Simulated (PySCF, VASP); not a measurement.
# What G₀W₀@PBE0 cost for AlNH4O2

The system is AlNH4O2 in a periodic box. A run at the G₀W₀@PBE0 level (8 atoms, 1×1×1 k mesh) took 36 s in PySCF, on 2 threads of an Intel Xeon at 2.7 GHz, building on an earlier run.

Cell: 8 atoms, edges of 13.000, 14.000 and 11.000 Å, angles of 90°. Single points, computed with PySCF 2.14.0. Settings: Gaussian basis 6-31g* (all-electron); a 1×1×1 k mesh; no spin polarisation; integrals read from an earlier run. Hardware for each run: 2 threads of an Intel Xeon at 2.7 GHz.
- RPA@PBE (8 frozen bands; time includes a second solve with a finite-size correction): 41 s; correlation energy −2.951 eV/atom
- G₀W₀@PBE0 (8 frozen bands): 36 s; gap 11.01 eV

No ratio is drawn from the two times, because of a start from an earlier run. The 11.01 eV of G₀W₀@PBE0 is a quasiparticle gap; its starting point has 7.02 eV.

Cell: 8 atoms, edges of 13.000, 14.000 and 11.000 Å, angles of 90°. Its atoms' positions may differ from those above. Single points with forces and stress, computed with VASP 6.6.1. Settings: plane waves to 520 eV with PAW (Al, H, N, O); a 1×1×1 k mesh; no spin polarisation. Hardware for each run: 1 MPI rank on an Intel Xeon 6975P-C (Granite Rapids).
- PBE: gap 4.53 eV, largest force 0.608 eV/Å
- HSE06-D4 (also fields on a grid): gap 5.92 eV, largest force 0.131 eV/Å

From PBE to HSE06-D4 the gap goes from 4.53 to 5.92 eV.

The G₀W₀@PBE0 run was launched with `OMP_NUM_THREADS=2 python -u run.py > log`.

Times are wall-clock times, each measured once on a host shared with other jobs, which makes it rough. Gaps lie between the cell's highest filled and lowest empty level on the k mesh. The results hold for the settings shown, and need not be converged.
